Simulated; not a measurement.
# CClLiSi at 2 levels of theory: results, times and hardware

CClLiSi (SMILES Cl[C]1=[Si+][Li-]1) has 4 atoms, and is taken here as neutral and with spin multiplicity 3, which need not be its ground state. A run at the r²SCAN-D4/def2-SVP level (59 basis functions) took 11 s, on 1 thread of an Intel Xeon at 2.5 GHz (Skylake/Cascade Lake). Every run below took under a minute.

Neighbour distances: C–Cl 1.75 Å, Si–C 1.84 Å, Li–Si 2.48 Å, Li–C 2.07 Å. Single points, run with an electronic-structure code. Settings: unrestricted. Each one ran with 1 thread of an Intel Xeon at 2.5 GHz (Skylake/Cascade Lake).

| Method | Basis | Energy (hartree) | Wall time | Notes |
| --- | --- | --- | --- | --- |
| r²SCAN-D4 | def2-SVP (59 functions) | −794.83781 | 11 s | no search from other starts |
| HF | STO-3G (28 functions) | −784.80731 | 5.7 s |  |

No ratio is drawn from the two times, since the runs differ in settings. A busy host probably lengthened the runs of r²SCAN-D4/def2-SVP and HF/STO-3G.

The r²SCAN-D4/def2-SVP run was launched with `dft run input.yaml --threads 1 --pin off --max-ram 2610MiB --events-out events.jsonl --progress --plain --runs-dir runs`.

Each time is the wall time of a single run on a shared host, where other jobs can slow it. The program was a development build of December 2026, and later builds may differ in speed. Unless noted, its times include a search for a lower state from other starts. Results belong to these settings; their convergence is not shown here.
